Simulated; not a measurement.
# Timings for CH6F2O2Si2: PBE, CCSD(T) and more

CH6F2O2Si2 (SMILES CO[SiH](F)O[SiH2]F) has 13 atoms, and is taken here as neutral and with spin multiplicity 1. A run at the CCSD(T)/def2-TZVPP level (323 basis functions) needed 16 s, on one NVIDIA H100 GPU and 2 threads of an AMD EPYC 7R13 (Zen 3). Every run below took under a minute.

Neighbour distances include: Si–F 1.58 to 1.60 Å, Si–O 1.62 Å, C–O 1.41 Å, Si–H 1.47 to 1.48 Å. Single points, computed with an electronic-structure code. Each run used one NVIDIA H100 GPU and 2 threads of an AMD EPYC 7R13 (Zen 3).

| Method | Basis | Energy (hartree) | Correlation energy (hartree) | HOMO–LUMO gap (eV) | Dipole (D) | Wall time | Notes |
| --- | --- | --- | --- | --- | --- | --- | --- |
| PBE-D4 | def2-TZVPP (323 functions) | −970.59912 | – | 6.82 | 1.48 | 6.5 s | also forces |
| r²SCAN-D4 | def2-TZVPP (323 functions) | −971.08106 | – | 7.65 | 1.53 | 4.3 s | also forces |
| PBE0-D4 | def2-TZVPP (323 functions) | −970.66658 | – | 9.31 | – | 3.0 s |  |
| ωB97M-V | def2-TZVPP (323 functions) | −971.15770 | – | 13.41 | 1.57 | 8.0 s | also forces |
| ωB97X-V | def2-TZVPP (323 functions) | −971.08813 | – | 13.85 | – | 8.0 s |  |
| B2PLYP | def2-TZVPP (323 functions) | −970.83857 | – | – | – | 6.0 s | 15 frozen orbitals |
| MP2 | def2-QZVPP (605 functions) | −969.85942 | −1.48872 | – | – | 8.0 s | 15 frozen orbitals |
| CCSD(T) | def2-TZVPP (323 functions) | −969.78479 | −1.45316 | – | – | 16 s | 15 frozen orbitals |

No ratio to PBE-D4/def2-TZVPP is drawn for the higher levels, because of different settings or a GPU on a shared host.

The CCSD(T)/def2-TZVPP run was launched with `dft run in.yaml --threads 2 --pin off --events-out ev --progress --plain --max-ram 32768MiB --backend cuda --devices 0, --max-vram 18GiB`.

Times are wall-clock times, each measured once on a host shared with other jobs, which makes it rough. Other jobs may have used the GPU too. The times of the program are those of a development build of December 2026. Unless noted, its times include a search for a lower state from other starts. The results hold for the settings shown, and need not be converged.
